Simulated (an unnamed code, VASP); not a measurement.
# What r²SCAN cost for Ba3MgTe4

The system is a crystal of composition Ba3MgTe4. A relaxation of cell and atoms at the r²SCAN+rVV10 level (8 atoms, 4×4×4 k mesh) took 2.8 h in VASP, with 1 MPI rank on an AMD EPYC (Zen 5).

Starting cell: 8 atoms, space group P-43m, edges of 8.083 Å, angles of 90°, 66.00 Å³ per atom. Relaxation of cell and atoms, computed with VASP 6.6.1. Settings: plane waves to 660 eV with PAW (Ba_sv, Mg, Te); a 4×4×4 k mesh; no spin polarisation. r²SCAN+rVV10 took 2.8 h with 1 MPI rank on an AMD EPYC (Zen 5). Result: relaxed volume 68.61 Å³/atom, gap 3.03 eV.

The time of r²SCAN+rVV10 includes a first relaxation with PBE, which took 22 min.

Starting cell: 8 atoms, space group P1, edges of 8.237, 7.804 and 8.126 Å, angles of 89.9°, 89.1° and 91.4°, 65.27 Å³ per atom. Relaxation of cell and atoms, run with the unnamed code. Settings: plane waves to 420 eV with PAW; a 2×2×2 k mesh; no spin polarisation; PBEsol. Result: relaxed volume 66.01 Å³/atom, gap 2.81 eV.

Each step of the r²SCAN+rVV10 run was launched with `mpirun -np 1 vasp_std > vasp.out`.

Each time is the wall time of a single run on a host shared with other jobs, which makes it rough. Gaps are read on the k mesh, which can miss the band edges. The results hold for the settings shown, and need not be converged.
